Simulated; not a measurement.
# What HF and r²SCAN cost for Si3ClF

Si3ClF (SMILES F[Si][Si]#[Si]Cl) has 5 atoms, and is taken here as neutral and with spin multiplicity 1. A run at the r²SCAN-D4/def2-SVP level (86 basis functions) needed 5.7 s, on 1 thread of an AMD EPYC (Zen 3). Every run below took under ten seconds.

Neighbour distances: Si–Cl 2.22 Å, Si–Si 2.22 to 2.23 Å, Si–F 1.68 Å. Single points, computed with an electronic-structure code. Hardware for each run: 1 thread of an AMD EPYC (Zen 3).

| Method | Basis | Energy (hartree) | HOMO–LUMO gap (eV) | Wall time | Notes |
| --- | --- | --- | --- | --- | --- |
| r²SCAN-D4 | def2-SVP (86 functions) | −1427.83351 | 1.23 | 5.7 s | no search from other starts |
| HF | STO-3G (41 functions) | −1409.32981 | – | 0.93 s |  |

No cost ratio is given, since the runs differ in settings.

The r²SCAN-D4/def2-SVP run was launched with `dft run input.yaml --threads 1 --pin off --max-ram 2610MiB --events-out events.jsonl --progress --plain --runs-dir runs`.

Each time is the wall time of a single run on a host shared with other jobs, which makes it rough. The times of the program are those of a development build of December 2026. Unless noted, its times include a search for a lower state from other starts. The results hold for the settings shown, and need not be converged.
